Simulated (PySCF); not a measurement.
# How long does ωB97X take for DyF4?

DyF4 has 5 atoms, and is taken here as neutral and with spin multiplicity 1. A run at the ωB97X level (86 basis functions) needed 4.8 s in PySCF, on 2 threads of an Arm Neoverse V2, building on an earlier run. Every run below took under ten seconds.

Neighbour distances: Dy–F 1.94 Å. Single points with forces, run with PySCF 2.14.0. Settings: Dy lcecp-2-SVP with ECP54, F def2-SVP (86 functions); density fitting; 8 f electrons in the core, outside the multiplicity; started from an earlier run. Hardware for each run: 2 threads of an Arm Neoverse V2.
- revPBE: 4.0 s; energy −443.32663 hartree, HOMO–LUMO gap 7.90 eV
- ωB97X: 4.8 s; energy −443.31967 hartree, HOMO–LUMO gap 15.38 eV

No cost ratio is given, because of a start from an earlier run.

The ωB97X run was launched with `OMP_NUM_THREADS=2 python run.py`.

Times are wall-clock times, each measured once on a shared host, where other jobs can slow it. Results belong to these settings; their convergence is not shown here.
